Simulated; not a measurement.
# The cost of calculations on PrPt2Si2

The system is a crystal of composition PrPt2Si2. A run at the r²SCAN level (5 atoms, 7×7×7 k mesh) finished in 24 s, on 8 threads of an Arm Neoverse N1. Every run below took under a minute.

Cell: 5 atoms, space group I4/mmm, edges of 5.741 Å, angles of 136.6°, 136.6° and 63.1°, 17.64 Å³ per atom. Single point with forces and stress, computed with an electronic-structure code. Settings: plane waves to 500 eV with PAW; a 7×7×7 k mesh; spin-polarised. r²SCAN took 24 s on 8 threads of an Arm Neoverse N1. Result: no gap, pressure 2.8 GPa, net moment 2.18 μB.

Another cell: 5 atoms, edges of 5.741 Å, angles of 136.6°, 136.6° and 63.1°, 17.64 Å³ per atom. Single point with forces and stress, run with an electronic-structure code. Settings: plane waves to 420 eV with PAW; a 5×5×6 k mesh; spin-polarised. PBE took 39 s on 8 threads of an Arm Neoverse N1. Result: no gap, pressure 5.4 GPa, net moment 2.13 μB.

The r²SCAN run was launched with `dft run input.yaml --threads 8 --pin off --max-ram 65536MiB --backend cpu --events-out ev --progress --plain --runs-dir out`.

Times are wall-clock times, each measured once on a host that no other job shared. The program was a development build of December 2026, and later builds may differ in speed. With spin, its times can include a search for a lower state. Some runs may not have reached the lowest state. Results belong to these settings; their convergence is not shown here.
